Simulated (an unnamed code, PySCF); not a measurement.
# The cost of calculations on OsF6

OsF6 (SMILES [F][Os]([F])([F])([F])([F])[F]) has 7 atoms, and is taken here as neutral and with spin multiplicity 3, which need not be its ground state. A run at the B2PLYP/def2-SVP level (116 basis functions) needed 5.6 min in PySCF, on 1 thread of an Arm Neoverse V2.

Neighbour distances: Os–F 1.82 Å. Single points, run with PySCF 2.14.0. Settings: def2-SVP (116 functions); unrestricted; core potential.

| Method | Energy (hartree) | Wall time | Hardware | Notes |
| --- | --- | --- | --- | --- |
| PBE | −688.83215 | 8.7 min | 1 thread, Arm Neoverse V1 |  |
| revPBE | −689.20710 | 4.2 min | 1 thread, Arm Neoverse V1 |  |
| M06-L | −689.28901 | 4.9 min | 1 thread, Arm Neoverse V1 |  |
| r²SCAN | −689.12965 | 5.3 min | 1 thread, Arm Neoverse V1 |  |
| B3LYP | −689.31628 | 4.1 min | 1 thread, Arm Neoverse V1 |  |
| BHLYP | −688.86247 | 2.2 min | 1 thread, Arm Neoverse V1 |  |
| PBE0 | −688.70797 | 4.1 min | 1 thread, Arm Neoverse V1 |  |
| B2PLYP | −688.66637 | 5.6 min | 1 thread, Arm Neoverse V2 | 6 frozen orbitals |

On like hardware and at like settings, r²SCAN took about 0.61 times as long as PBE, and PBE0 about 0.47 times. A ratio under one can come from fewer iterations or a quieter host. No ratio to PBE is drawn for B2PLYP, since the runs differ in hardware.

Another geometry was used too. Neighbour distances: Os–F 1.92 Å. The geometry need not be a minimum. Single point with forces, computed with the unnamed code. Settings: def2-TZVPD (283 functions); restricted open-shell; scalar-relativistic; core potential. r²SCAN0-D3(BJ) result: energy −690.16488 hartree.

The B2PLYP/def2-SVP run was launched with `OMP_NUM_THREADS=1 python job.py`.

Each time is the wall time of a single run on a host shared with other jobs, which makes it rough. The unnamed code was a development build of December 2026. The results hold for the settings shown, and need not be converged.
